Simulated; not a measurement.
# TiNH3F4 at 2 levels of theory: results, times and hardware

TiNH3F4 has 9 atoms, and is taken here as neutral and with spin multiplicity 1. A geometry optimisation at the BHLYP/def2-SVP level (116 basis functions) needed 15 s, on 4 threads of an Intel Xeon Platinum 8559C (Emerald Rapids). Every run below took under a minute.

Neighbour distances at the start: Ti–F 1.72 Å, Ti–N 1.99 Å, F–H 0.92 Å, N–H 1.01 Å. No bond of normal length joins TiNH2F3 and HF, which come within 2.25 Å. Geometry optimisation, run with an electronic-structure code. Settings: def2-SVP (116 functions). BHLYP took 15 s on 4 threads of an Intel Xeon Platinum 8559C (Emerald Rapids). Result: energy −1304.94961 hartree, dipole 3.75 D.

Neighbour distances at the start: Ti–F 1.72 Å, Ti–N 1.99 Å, F–H 0.91 Å, N–H 1.01 Å. No bond of normal length joins TiNH2F3 and HF, which come within 2.25 Å. Geometry optimisation, computed with an electronic-structure code. Settings: def2-SVP (116 functions). HF took 37 s on 2 threads of an Intel Xeon Platinum 8488C (Sapphire Rapids). Result: energy −1302.10037 hartree, dipole 4.15 D.

The BHLYP run was launched with `dft run input.yaml --threads 4 --pin off --max-ram 5120MiB --backend cpu --events-out ev --progress --plain --runs-dir out`.

Times are wall-clock times, each measured once on a shared host, where other jobs can slow it. The times of the program are those of a development build of December 2026. Unless noted, its times include a search for a lower state from other starts. Results belong to these settings; their convergence is not shown here.
